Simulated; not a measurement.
# How long does r²SCAN take for Ca2TaSb3?

The system is a crystal of composition Ca2TaSb3. A relaxation of cell and atoms at the r²SCAN+rVV10 level (6 atoms, 6×6×2 k mesh) needed 71 s, on 2 threads of an AMD EPYC 7R13 (Zen 3).

Starting cell: 6 atoms, space group P-3m1, edges of 3.965, 3.965 and 11.761 Å, angles of 90°, 90° and 120°, 26.69 Å³ per atom. Relaxation of cell and atoms, run with an electronic-structure code. Settings: plane waves to 500 eV with PAW; a 6×6×2 k mesh; no spin polarisation. r²SCAN+rVV10 took 71 s on 2 threads of an AMD EPYC 7R13 (Zen 3). Result: relaxed volume 27.45 Å³/atom, no gap.

Starting cell: 6 atoms, space group P-3m1, edges of 4.430, 4.430 and 10.958 Å, angles of 90°, 90° and 120°, 31.04 Å³ per atom. Relaxation of cell and atoms, run with an electronic-structure code. Settings: plane waves to 420 eV with PAW; a 6×6×2 k mesh; no spin polarisation. PBEsol took 18 s on 2 threads of an AMD EPYC 7R13 (Zen 3). Result: relaxed volume 26.69 Å³/atom, no gap.

The r²SCAN+rVV10 run was launched with `dft run input.yaml --threads 2 --pin off --max-ram 18432MiB --backend cpu --events-out ev --progress --plain --runs-dir out`.

Times are wall-clock times, each measured once on a shared host, where other jobs can slow it. The times of the program are those of a development build of December 2026. Results belong to these settings; their convergence is not shown here.
